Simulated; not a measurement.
# Si3H6O: results and run times by method

Si3H6O (SMILES [SiH3]O[Si][SiH3]) has 10 atoms, and is taken here as neutral and with spin multiplicity 1. A run at the r²SCAN-D4/def2-SVP level (98 basis functions) took 3.6 s, on 2 threads of an AMD EPYC (Zen 3).

Neighbour distances: Si–Si 2.29 Å, Si–O 1.62 to 1.64 Å, Si–H 1.46 to 1.48 Å. Single points, computed with an electronic-structure code. Hardware for each run: 2 threads of an AMD EPYC (Zen 3).

| Method | Basis | Energy (hartree) | Wall time | Notes |
| --- | --- | --- | --- | --- |
| r²SCAN-D4 | def2-SVP (98 functions) | −946.84908 | 3.6 s | no search from other starts |
| HF | STO-3G (38 functions) | −934.12923 | 0.52 s |  |

No cost ratio is given, since the runs differ in settings.

The r²SCAN-D4/def2-SVP run was launched with `dft run input.yaml --threads 2 --pin off --max-ram 4350MiB --events-out events.jsonl --progress --plain --runs-dir runs`.

Each time is the wall time of a single run on a host shared with other jobs, which makes it rough. The times of the program are those of a development build of December 2026. Unless noted, its times include a search for a lower state from other starts. The results hold for the settings shown, and need not be converged.
